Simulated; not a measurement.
# What r²SCAN and CCSD(T) cost for AlN2HSeF

AlN2HSeF (SMILES N#[N+][AlH-]([F])[Se]) has 6 atoms, and is taken here as neutral and with spin multiplicity 2. A run at the CCSD(T)/def2-SVP level (97 basis functions) needed 42 s, on 2 threads of an Arm Neoverse V1. Every run below took under a minute.

Neighbour distances include: Al–Se 2.32 Å, Al–F 1.67 Å, Al–N 2.29 Å, N–N 1.10 Å. Single points, run with an electronic-structure code. Settings: unrestricted. Hardware for each run: 2 threads of an Arm Neoverse V1.
- PBE0 (def2-TZVPD, 223 functions; also forces): 55 s; energy −2853.52131 hartree, dipole 2.32 D
- MP2 (def2-TZVPP, 197 functions; 17 frozen orbitals): 27 s; energy −2851.87829 hartree, correlation energy −0.94196 hartree
- CCSD(T) (def2-SVP, 97 functions; 17 frozen orbitals): 42 s; energy −2851.09476 hartree, correlation energy −0.80525 hartree

No ratio to PBE0/def2-TZVPD is drawn for MP2/def2-TZVPP or CCSD(T)/def2-SVP, since the runs differ in settings.

Another geometry was used too. Neighbour distances include: Al–Se 2.33 Å, Al–F 1.65 Å, Al–N 1.96 Å, N–N 1.10 Å. Single point, run with an electronic-structure code. Settings: def2-SVP (97 functions); unrestricted; no search from other starts. r²SCAN-D4 took 6.0 s on 2 threads of an Arm Neoverse V1. Result: energy −2853.36266 hartree.

The CCSD(T)/def2-SVP run was launched with `dft run input.yaml --threads 2 --pin off --max-ram 4350MiB --events-out events.jsonl --progress --plain --runs-dir runs`.

Each time is the wall time of a single run on a shared host, where other jobs can slow it. The program was a development build of December 2026, and later builds may differ in speed. Unless noted, its times include a search for a lower state from other starts. Results belong to these settings; their convergence is not shown here.
